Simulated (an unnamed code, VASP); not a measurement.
# LuTl2N3: results and run times by method

The system is a crystal of composition LuTl2N3. A relaxation of cell and atoms at the r²SCAN+rVV10 level (6 atoms, 6×6×8 k mesh) finished in 2.3 min in the unnamed code, on 2 threads of an AMD EPYC 7R13 (Zen 3).

Starting cell: 6 atoms, space group Cmmm, edges of 6.559, 6.559 and 3.294 Å, angles of 90°, 90° and 138.4°, 15.69 Å³ per atom. Relaxation of cell and atoms, computed with the unnamed code. Settings: plane waves to 500 eV with PAW; a 6×6×8 k mesh; no spin polarisation. r²SCAN+rVV10 took 2.3 min on 2 threads of an AMD EPYC 7R13 (Zen 3). Result: relaxed volume 15.78 Å³/atom, no gap.

The cell is the same as at the start above. Single point with forces, stress and fields on a grid, run with VASP 6.6.1. Settings: plane waves to 600 eV with PAW (Lu, N, Tl_d); a 6×6×6 k mesh; no spin polarisation; PBEsol with 1 MPI rank on an Intel Xeon. Result: no gap, pressure 0.2 GPa, largest force 0.027 eV/Å.

The r²SCAN+rVV10 run was launched with `dft run input.yaml --threads 2 --pin off --max-ram 29491MiB --backend cpu --events-out ev --progress --plain --runs-dir out`.

Each time is the wall time of a single run on a shared host, where other jobs can slow it. The unnamed code was a development build of December 2026, and later builds may differ in speed. Results belong to these settings; their convergence is not shown here.
